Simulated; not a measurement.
# C3H10Si2: results and run times by method

C3H10Si2 (SMILES [SiH3]C=CC[SiH3]) has 15 atoms, and is taken here as neutral and with spin multiplicity 1. A run at the CCSD(T)/def2-TZVPP level (317 basis functions) finished in 20 min, on 4 threads of an Arm Neoverse V1.

Neighbour distances: Si–C 1.85 to 1.89 Å, C–C 1.34 to 1.49 Å, Si–H 1.49 Å, C–H 1.09 to 1.10 Å. Single points, run with an electronic-structure code. Each one ran with 4 threads of an Arm Neoverse V1.

| Method | Basis | Energy (hartree) | Correlation energy (hartree) | HOMO–LUMO gap (eV) | Dipole (D) | Wall time | Notes |
| --- | --- | --- | --- | --- | --- | --- | --- |
| PBE-D4 | def2-TZVPP (317 functions) | −698.88345 | – | 4.88 | 1.31 | 3.9 s | also forces |
| r²SCAN-D4 | def2-TZVPP (317 functions) | −699.22396 | – | 5.28 | 1.35 | 7.5 s | also forces |
| B3LYP-D4 | def2-TZVPP (317 functions) | −699.42830 | – | 6.51 | 1.29 | 8.0 s | also forces |
| PBE0-D4 | def2-TZVPP (317 functions) | −698.96440 | – | 6.91 | – | 5.5 s |  |
| ωB97X-V | def2-TZVPP (317 functions) | −699.22896 | – | 11.35 | – | 12 s |  |
| B2PLYP | def2-TZVPP (317 functions) | −698.99331 | – | – | – | 9.0 s | 13 frozen orbitals |
| MP2 | def2-QZVPP (611 functions) | −698.16266 | −0.80435 | – | – | 46 s | 13 frozen orbitals |
| CCSD(T) | def2-TZVPP (317 functions) | −698.19255 | −0.85775 | – | – | 20 min | 13 frozen orbitals |

With matching settings and hardware, r²SCAN-D4/def2-TZVPP took about 1.9 times as long as PBE-D4/def2-TZVPP, and B3LYP-D4/def2-TZVPP about 2.0 times. No ratio to PBE-D4/def2-TZVPP is drawn for the other higher levels, since the runs differ in settings.

The CCSD(T)/def2-TZVPP run was launched with `dft run in.yaml --threads 4 --pin off --events-out ev --progress --plain --max-ram 10444MiB`.

Each time is the wall time of a single run on a shared host, where other jobs can slow it. The times of the program are those of a development build of December 2026. Unless noted, its times include a search for a lower state from other starts. The results hold for the settings shown, and need not be converged.
